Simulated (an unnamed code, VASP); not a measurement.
# How long does r²SCAN take for LuSF?

The system is a periodic cell of composition LuSF. A relaxation of the atoms at the r²SCAN level (24 atoms, 2×2×2 k mesh) finished in 43 s in the unnamed code, on 8 threads of an Intel Xeon Platinum 8488C (Sapphire Rapids).

Starting cell: 24 atoms, space group P1, edges of 7.825, 7.825 and 9.433 Å, angles of 65.5°, 65.5° and 60°, 18.30 Å³ per atom. Relaxation of the atoms, computed with the unnamed code. Settings: plane waves to 500 eV with PAW; a 2×2×2 k mesh; no spin polarisation. r²SCAN took 43 s on 8 threads of an Intel Xeon Platinum 8488C (Sapphire Rapids). Result: gap 2.72 eV.

Another cell: 24 atoms, edges of 7.999, 7.999 and 9.556 Å, angles of 65.3°, 65.3° and 60°, 19.32 Å³ per atom. Single point with forces and stress, computed with VASP 6.6.1. Settings: plane waves to 600 eV with PAW (F, Lu, S); a 2×2×2 k mesh; no spin polarisation; PBE+U (U = 7 eV on S). Result: gap 2.40 eV, pressure −0.9 GPa, largest force 0.137 eV/Å.

A busy host probably lengthened the run of PBE+U.

The r²SCAN run was launched with `dft run input.yaml --threads 8 --pin off --max-ram 16384MiB --backend cpu --events-out ev --progress --plain --runs-dir out`.

Each time is the wall time of a single run on a host shared with other jobs, which makes it rough. The unnamed code was a development build of December 2026, and later builds may differ in speed. Gaps are read on the k mesh, which can miss the band edges. Results belong to these settings; their convergence is not shown here.
